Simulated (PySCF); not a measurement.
# Timings for C5H16N2Si2: KT3 and PBE0

C5H16N2Si2 (SMILES N[SiH2]C[SiH2]N1CCCC1) has 25 atoms, and is taken here as neutral and with spin multiplicity 1. An NMR calculation at the PBE0/pcSseg-1 level (247 basis functions) finished in 60 s in PySCF, on 1 thread of an Arm Neoverse V2. Every run below took under five minutes.

Neighbour distances include: Si–N 1.74 Å, Si–C 1.87 to 1.88 Å, C–N 1.45 Å, C–C 1.54 Å. NMR calculations, run with PySCF 2.14.0 (with in-house routines). Settings: pcSseg-1 (247 functions); density fitting. Each run used 1 thread of an Arm Neoverse V2.

| Method | Mean C shielding (ppm) | Mean H shielding (ppm) | HOMO–LUMO gap (eV) | Wall time | Notes |
| --- | --- | --- | --- | --- | --- |
| KT3 | 151.0 | 28.97 | 4.82 | 73 s |  |
| PBE0 | 154.3 | 28.87 | 7.03 | 60 s | continuum solvent, tetrahydrofuran |

No cost ratio is given, since the runs differ in settings.

Each time is the wall time of a single run on a host shared with other jobs, which makes it rough. The results hold for the settings shown, and need not be converged.
